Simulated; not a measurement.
Timings for Zn2Sn: PBE, HSE06 and more

The system is a crystal of composition Zn2Sn. A run at the HSE06 level (3 atoms, 4×4×4 k mesh) took 14 s, on 4 threads of an Arm Neoverse N1.

Cell: 3 atoms, space group Fm-3m, edges of 4.486 Å, angles of 60°, 21.28 Å³ per atom. Single points with forces and stress, computed with an electronic-structure code. Settings: no spin polarisation. Hardware for each run: 4 threads of an Arm Neoverse N1.

Method  Basis        k mesh  Gap (eV)  Pressure (GPa)  Wall time  Notes
PBE     PAW, 420 eV  6×6×6   none      2.7             1.0 s
r²SCAN  PAW, 500 eV  6×6×6   none      0.0             3.5 s      also fields on a grid
HSE06   PAW, 420 eV  4×4×4   none      1.6             14 s

No ratio to PBE is drawn for r²SCAN or HSE06, since the runs differ in settings.

The HSE06 run was launched with:
    dft run input.yaml --threads 4 --pin off --max-ram 3686MiB --backend cpu --events-out ev --progress --plain --runs-dir out

Times are wall-clock times, each measured once on a host shared with other jobs, which makes it rough. The times of the program are those of a development build of December 2026. Results belong to these settings; their convergence is not shown here.
